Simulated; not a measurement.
# How long does PBE0 take for C4H10F3NZr?

C4H10F3NZr has 19 atoms, and is taken here with a charge of −1 and with spin multiplicity 2. A run at the PBE0-D4/def2-SVP level (193 basis functions) finished in 14 s, on 4 threads of an Arm Neoverse V2. Every run below took under a minute.

Neighbour distances include: Zr–F 1.92 to 1.93 Å, Zr–N 2.03 Å, Zr–C 3.05 to 3.09 Å, C–N 1.46 to 1.47 Å. Single points, run with an electronic-structure code. Settings: def2-SVP (193 functions); unrestricted; no search from other starts; core potential. Each run used 4 threads of an Arm Neoverse V2.

| Method | Energy (hartree) | Wall time | Notes |
| --- | --- | --- | --- |
| PBE-D4 | −559.11722 | 7.5 s | started from an earlier run |
| revPBE-D4 | −559.57339 | 8.0 s | started from an earlier run |
| PBE0-D4 | −559.11051 | 14 s |  |

No ratio to PBE-D4 is drawn for PBE0-D4, since the runs differ in settings. The highest filled level lies above zero in at least one run, where the extra charge is then held only by the finite basis.

The PBE0-D4 run was launched with `dft run in.yaml --threads 4 --pin off --events-out ev --progress --plain --max-ram 4787MiB`.

Times are wall-clock times, each measured once on a host shared with other jobs, which makes it rough. The program was a development build of December 2026, and later builds may differ in speed. Results belong to these settings; their convergence is not shown here.
